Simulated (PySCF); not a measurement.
# SiSbH3OCl2 at 9 levels of theory: results, times and hardware

SiSbH3OCl2 has 8 atoms, and is taken here as neutral and with spin multiplicity 1. A run at the CCSD(T)/def2-SVP level (109 basis functions) needed 2.0 min in PySCF, on 2 threads of an Intel Xeon Platinum 8259CL (Cascade Lake). Every run below took under five minutes.

Neighbour distances: Sb–Cl 2.35 Å, Sb–O 1.92 Å, Si–O 1.66 Å, Si–H 1.48 Å. Single points, run with PySCF 2.14.0. Settings: density fitting; core potential. Each run used 2 threads of an Intel Xeon Platinum 8259CL (Cascade Lake).

| Method | Basis | Energy (hartree) | Correlation energy (hartree) | HOMO–LUMO gap (eV) | Dipole (D) | Wall time | Notes |
| --- | --- | --- | --- | --- | --- | --- | --- |
| PBE-D4 | def2-TZVPP (249 functions) | −1526.79020 | – | 5.02 | 2.06 | 42 s |  |
| SVWN5 | def2-TZVPP (249 functions) | −1522.37017 | – | 4.92 | 1.97 | 29 s |  |
| r²SCAN-D4 | def2-TZVPP (249 functions) | −1527.36804 | – | 5.52 | 2.12 | 59 s |  |
| B3LYP-D4 | def2-TZVPP (249 functions) | −1527.54361 | – | 6.52 | 2.20 | 26 s |  |
| PBE0-D4 | def2-TZVPP (249 functions) | −1526.89852 | – | 6.95 | 2.13 | 26 s |  |
| ωB97M-V | def2-TZVPP (249 functions) | −1527.26520 | – | 10.83 | 2.19 | 1.9 min |  |
| B2PLYP | def2-TZVPP (249 functions) | −1526.75701 | – | – | – | 26 s | 20 frozen orbitals |
| MP2 | def2-TZVPP (249 functions) | −1525.10124 | −1.07776 | – | – | 7.2 s | 20 frozen orbitals |
| CCSD(T) | def2-SVP (109 functions) | −1524.20686 | −0.72554 | – | – | 2.0 min | 20 frozen orbitals |

With matching settings and hardware, ωB97M-V/def2-TZVPP took about 2.8 times as long as PBE-D4/def2-TZVPP, B2PLYP/def2-TZVPP about 0.62 times and MP2/def2-TZVPP about 0.17 times. A ratio under one can come from fewer iterations or a quieter host. No ratio to PBE-D4/def2-TZVPP is drawn for r²SCAN-D4/def2-TZVPP or CCSD(T)/def2-SVP, because of different settings or possibly different loads on the hosts.

The CCSD(T)/def2-SVP run was launched with `python input.py`.

Times are wall-clock times, each measured once on a host shared with other jobs, which makes it rough. The results hold for the settings shown, and need not be converged.
